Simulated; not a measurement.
# What PBEsol and HSE06 cost for Be15ZnSe16

The system is a periodic cell of composition Be15ZnSe16. A run at the HSE06 level (128 atoms, 1×1×1 k mesh) finished in 89 s, on one NVIDIA GB200 GPU and 8 threads of an Arm Neoverse V2. Every run below took under five minutes.

Cell: 128 atoms, space group P1, edges of 14.598 Å, angles of 60°, 17.19 Å³ per atom. Single point with forces, populations and analysis of states, computed with an electronic-structure code. Settings: plane waves to 420 eV with PAW; a 1×1×1 k mesh; no spin polarisation. HSE06 took 89 s on one NVIDIA GB200 GPU and 8 threads of an Arm Neoverse V2. Result: gap 3.42 eV, largest force 0.175 eV/Å.

Starting cell: 128 atoms, space group P1, edges of 14.592 Å, angles of 60°, 17.16 Å³ per atom. Relaxation of the atoms and part of the cell, computed with an electronic-structure code. Further output: populations. Settings: plane waves to 420 eV with PAW; a 1×1×1 shifted k mesh; no spin polarisation. PBEsol took 8.9 s on one NVIDIA GB200 GPU and 8 threads of an Arm Neoverse V2. Result: relaxed volume 17.19 Å³/atom, gap 3.23 eV.

The HSE06 run was launched with `dft run in.yaml --threads 8 --pin off --max-ram 118750MiB --runs-dir r --events-out ev --progress --plain --backend cuda --devices 0, --max-vram 170GiB`.

Times are wall-clock times, each measured once on a shared host, where other jobs can slow it. Other jobs may have used the GPU too. The program was a development build of December 2026, and later builds may differ in speed. Gaps are read on the k mesh, which can miss the band edges. Results belong to these settings; their convergence is not shown here.
